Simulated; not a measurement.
# The cost of calculations on Ga3As4

Ga3As4 has 7 atoms, and is taken here with a charge of −1 and with spin multiplicity 3, which need not be its ground state. A run at the PBE0-D4/def2-SVP level (224 basis functions) needed 45 s, on 4 threads of an Intel Xeon at 2.5 GHz.

Neighbour distances: As–As 2.42 to 2.43 Å, Ga–As 2.71 to 2.85 Å, Ga–Ga 3.00 Å. Single points, computed with an electronic-structure code. Settings: def2-SVP (224 functions); unrestricted; no search from other starts. Each run used 4 threads of an Intel Xeon at 2.5 GHz.

| Method | Energy (hartree) | Wall time | Notes |
| --- | --- | --- | --- |
| PBE-D4 | −14714.31657 | 15 s | started from an earlier run |
| r²SCAN-D4 | −14716.45899 | 44 s | started from an earlier run |
| PBE0-D4 | −14714.66672 | 45 s |  |

No ratio to PBE-D4 is drawn for r²SCAN-D4 or PBE0-D4, because of different settings or a start from an earlier run. The highest filled level lies above zero in at least one run, where the extra charge is then held only by the finite basis.

The PBE0-D4 run was launched with `dft run in.yaml --threads 4 --pin off --events-out ev --progress --plain --max-ram 6963MiB`.

Each time is the wall time of a single run on a host shared with other jobs, which makes it rough. The times of the program are those of a development build of December 2026. The results hold for the settings shown, and need not be converged.
